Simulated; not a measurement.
# AlSiH2Cl2 at 2 levels of theory: results, times and hardware

AlSiH2Cl2 has 6 atoms, and is taken here with a charge of +1 and with spin multiplicity 1. A run at the CCSD(T)/def2-TZVP level (160 basis functions) took 21 s, on 2 threads of an Arm Neoverse V2. Every run below took under a minute.

Neighbour distances: Si–Cl 2.32 Å, Al–Cl 2.04 to 2.28 Å, Al–Si 2.35 Å, Si–H 1.48 Å. Single points, computed with an electronic-structure code. Each one ran with 2 threads of an Arm Neoverse V2.
- PBE0 (def2-TZVPD, 196 functions; also forces): 7.8 s; energy −1452.85284 hartree, HOMO–LUMO gap 6.28 eV
- CCSD(T) (def2-TZVP, 160 functions; 20 frozen orbitals): 21 s; energy −1451.51559 hartree, correlation energy −0.61086 hartree

No cost ratio is given, since the runs differ in settings.

The CCSD(T)/def2-TZVP run was launched with `dft run input.yaml --threads 2 --pin off --max-ram 4350MiB --events-out events.jsonl --progress --plain --runs-dir runs`.

Each time is the wall time of a single run on a host shared with other jobs, which makes it rough. The program was a development build of December 2026, and later builds may differ in speed. Unless noted, its times include a search for a lower state from other starts. Results belong to these settings; their convergence is not shown here.
